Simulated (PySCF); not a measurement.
Timings for C7H14OS2: mPW1PW91 and PBE0

C7H14OS2 (SMILES CCC1CCC(SC)S1=O) has 24 atoms, and is taken here as neutral and with spin multiplicity 1. An NMR calculation at the PBE0/6-31G* level (176 basis functions) took 39 s in PySCF, on 1 thread of an Arm Neoverse V1. Every run below took under a minute.

Neighbour distances: S–O 1.47 Å, C–S 1.81 to 1.87 Å, C–C 1.51 to 1.53 Å, C–H 1.08 to 1.09 Å. NMR calculations, run with PySCF 2.14.0 (with in-house routines). Settings: 6-31G* (176 functions); density fitting. Hardware for each run: 1 thread of an Arm Neoverse V1.

Method    Mean C shielding (ppm)  Mean H shielding (ppm)  HOMO–LUMO gap (eV)  Wall time
PBE0      158.1                   30.27                   6.97                39 s
mPW1PW91  157.6                   30.31                   7.00                38 s

Each time is the wall time of a single run on a host shared with other jobs, which makes it rough. Results belong to these settings; their convergence is not shown here.
